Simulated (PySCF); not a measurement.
# How long does B3LYP take for C3LaN3?

C3LaN3 has 7 atoms, and is taken here as neutral and with spin multiplicity 1. A run at the B3LYP level (117 basis functions) took 9.6 s in PySCF, on 2 threads of an Arm Neoverse N1, building on an earlier run.

Neighbour distances: La–N 2.33 Å, La–C 3.52 Å, C–N 1.19 Å. Single points with forces, computed with PySCF 2.14.0. Settings: La lcecp-1-SVP with ECP46, N def2-SVP, C def2-SVP (117 functions); density fitting; started from an earlier run.
- BP86: 6.1 s on 2 threads of an Arm Neoverse V2; energy −310.01248 hartree, HOMO–LUMO gap 3.08 eV
- TPSS: 8.9 s on 2 threads of an Arm Neoverse V2; energy −310.01594 hartree, HOMO–LUMO gap 3.26 eV
- HF: 5.7 s on 2 threads of an Arm Neoverse N1; energy −307.97529 hartree, HOMO–LUMO gap 11.75 eV
- B3LYP: 9.6 s on 2 threads of an Arm Neoverse N1; energy −309.97074 hartree, HOMO–LUMO gap 4.59 eV
- CAM-B3LYP: 8.0 s on 2 threads of an Arm Neoverse V2; energy −309.79193 hartree, HOMO–LUMO gap 7.45 eV
- ωB97X: 7.9 s on 2 threads of an Arm Neoverse V2; energy −309.88094 hartree, HOMO–LUMO gap 9.80 eV

No ratio to BP86 is drawn for the higher levels, because of different hardware or a start from an earlier run.

The B3LYP run was launched with `OMP_NUM_THREADS=2 python run.py`.

Times are wall-clock times, each measured once on a shared host, where other jobs can slow it. The results hold for the settings shown, and need not be converged.
